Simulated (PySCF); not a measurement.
# Timings for C7H8O: PBE and PBE0

C7H8O (SMILES CC12C=CC(C=C1)O2) has 16 atoms, and is taken here as neutral and with spin multiplicity 1. A TDDFT calculation at the PBE0/def2-SVPD level (227 basis functions) needed 45 s in PySCF, on 1 thread of an Arm Neoverse V1. Every run below took under a minute.

Neighbour distances: C–O 1.42 to 1.43 Å, C–C 1.32 to 1.54 Å, C–H 1.07 to 1.09 Å. TDDFT calculations with polarisability, run with PySCF 2.14.0 (with in-house routines). Settings: density fitting. Each run used 1 thread of an Arm Neoverse V1.

| Method | Basis | Lowest singlet excitation (eV) | HOMO–LUMO gap (eV) | Wall time | Notes |
| --- | --- | --- | --- | --- | --- |
| PBE | cc-pVDZ (152 functions) | 3.90 | 3.46 | 29 s | 1 singlet and 2 triplets |
| PBE0 | def2-SVPD (227 functions) | 4.54 | 5.64 | 45 s | 6 singlets and 2 triplets; also fields on a grid |

No cost ratio is given, since the runs differ in settings.

Times are wall-clock times, each measured once on a host shared with other jobs, which makes it rough. Results belong to these settings; their convergence is not shown here.
